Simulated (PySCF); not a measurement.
What KT3 and PBE0 cost for CH7ClGeOSi

CH7ClGeOSi (SMILES ClC[SiH2][O][GeH3]) has 12 atoms, and is taken here as neutral and with spin multiplicity 1. An NMR calculation at the PBE0/pcSseg-1 level (158 basis functions) took 24 s in PySCF, on 1 thread of an Arm Neoverse V2. Every run below took under a minute.

Neighbour distances include: Ge–O 1.77 Å, C–Cl 1.78 Å, Si–O 1.61 Å, Si–C 1.93 Å. NMR calculations, run with PySCF 2.14.0 (with in-house routines). Settings: density fitting.

Method  Basis                      Mean C shielding (ppm)  Mean H shielding (ppm)  HOMO–LUMO gap (eV)  Wall time  Hardware                   Notes
KT3     def2-TZVP (226 functions)  154.6                   27.21                   5.51                40 s       1 thread, Arm Neoverse V1
PBE0    pcSseg-1 (158 functions)   151.4                   27.07                   7.84                24 s       1 thread, Arm Neoverse V2  also field gradients and fields on a grid

No cost ratio is given, since the runs differ in hardware and settings.

Times are wall-clock times, each measured once on a shared host, where other jobs can slow it. Results belong to these settings; their convergence is not shown here.
